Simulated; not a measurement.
# How long does r²SCAN take for C6H8O2?

C6H8O2 (SMILES COc1ccc(C)o1) has 16 atoms, and is taken here as neutral and with spin multiplicity 1. A run at the r²SCAN-D4/def2-SVP level (152 basis functions) took 1.7 s, on 4 threads of an Arm Neoverse V2. Every run below took under ten seconds.

Neighbour distances: C–O 1.35 to 1.41 Å, C–C 1.36 to 1.49 Å, C–H 1.07 to 1.09 Å. Single points, run with an electronic-structure code. Each one ran with 4 threads of an Arm Neoverse V2.

| Method | Basis | Energy (hartree) | Wall time | Notes |
| --- | --- | --- | --- | --- |
| r²SCAN-D4 | def2-SVP (152 functions) | −383.37044 | 1.7 s | no search from other starts |
| HF | STO-3G (48 functions) | −376.75889 | 0.16 s |  |

No cost ratio is given, since the runs differ in settings.

The r²SCAN-D4/def2-SVP run was launched with `dft run input.yaml --threads 4 --pin off --max-ram 7830MiB --events-out events.jsonl --progress --plain --runs-dir runs`.

Times are wall-clock times, each measured once on a host shared with other jobs, which makes it rough. The times of the program are those of a development build of December 2026. Unless noted, its times include a search for a lower state from other starts. Results belong to these settings; their convergence is not shown here.
